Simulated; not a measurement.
# BSiH4S at 6 levels of theory: results, times and hardware

BSiH4S has 7 atoms, and is taken here as neutral and with spin multiplicity 2. A run at the CCSD(T)/def2-TZVPP level (171 basis functions) took 35 s, on 2 threads of an Intel Xeon 6975P-C (Granite Rapids).

Neighbour distances include: B–S 1.85 Å, B–Si 1.85 Å, S–H 1.36 Å, Si–H 1.50 Å. Single points, run with an electronic-structure code. Settings: def2-TZVPP (171 functions); unrestricted. Each run used 2 threads of an Intel Xeon 6975P-C (Granite Rapids).

| Method | Energy (hartree) | Correlation energy (hartree) | Wall time | Notes |
| --- | --- | --- | --- | --- |
| PBE-D4 | −714.48742 | – | 2.6 s |  |
| r²SCAN-D4 | −714.77533 | – | 6.0 s |  |
| B3LYP-D4 | −714.89746 | – | 3.4 s |  |
| PBE0-D4 | −714.55031 | – | 3.8 s |  |
| ωB97M-V | −714.76732 | – | 11 s |  |
| CCSD(T) | −713.84469 | −0.46739 | 35 s | 11 frozen orbitals |

No ratio to PBE-D4 is drawn for the higher levels, because of different settings or searches for a lower state. ⟨S²⟩ of the unrestricted determinant reaches 1.14, against 0.75 for a pure spin state. The T1 diagnostic reaches 0.048, so coupled cluster is less dependable here than usual.

The CCSD(T) run was launched with `dft run in.yaml --threads 2 --pin off --events-out ev --progress --plain --max-ram 4352MiB`.

Times are wall-clock times, each measured once on a host shared with other jobs, which makes it rough. The program was a development build of December 2026, and later builds may differ in speed. Unless noted, its times include a search for a lower state from other starts. Results belong to these settings; their convergence is not shown here.
